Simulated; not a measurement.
# How long does HSE06 take for Y3Sc5O12?

The system is a periodic cell of composition Y3Sc5O12. A run at the HSE06 level (80 atoms, 1×1×1 k mesh) needed 20 s, on one NVIDIA GB200 GPU and 8 threads of an Arm Neoverse V2. Every run below took under a minute.

Cell: 80 atoms, space group P1, edges of 10.078 Å, angles of 90°, 12.80 Å³ per atom. Single point with forces, populations and analysis of states, computed with an electronic-structure code. Settings: plane waves to 420 eV with PAW; a 1×1×1 k mesh; no spin polarisation. HSE06 took 20 s on one NVIDIA GB200 GPU and 8 threads of an Arm Neoverse V2. Result: gap 5.84 eV, largest force 0.075 eV/Å.

Starting cell: 80 atoms, space group P1, edges of 10.075 Å, angles of 90°, 12.78 Å³ per atom. Relaxation of the atoms and part of the cell, run with an electronic-structure code. Further output: populations. Settings: plane waves to 420 eV with PAW; a 1×1×1 shifted k mesh; no spin polarisation; symmetry off. PBEsol took 5.7 s on one NVIDIA GB200 GPU and 8 threads of an Arm Neoverse V2. Result: relaxed volume 12.80 Å³/atom, gap 4.37 eV.

The HSE06 run was launched with `dft run in.yaml --threads 8 --pin off --max-ram 118750MiB --runs-dir r --events-out ev --progress --plain --backend cuda --devices 0, --max-vram 170GiB`.

Times are wall-clock times, each measured once on a shared host, where other jobs can slow it. Other jobs may have used the GPU too. The program was a development build of December 2026, and later builds may differ in speed. Gaps are read on the k mesh, which can miss the band edges. Results belong to these settings; their convergence is not shown here.
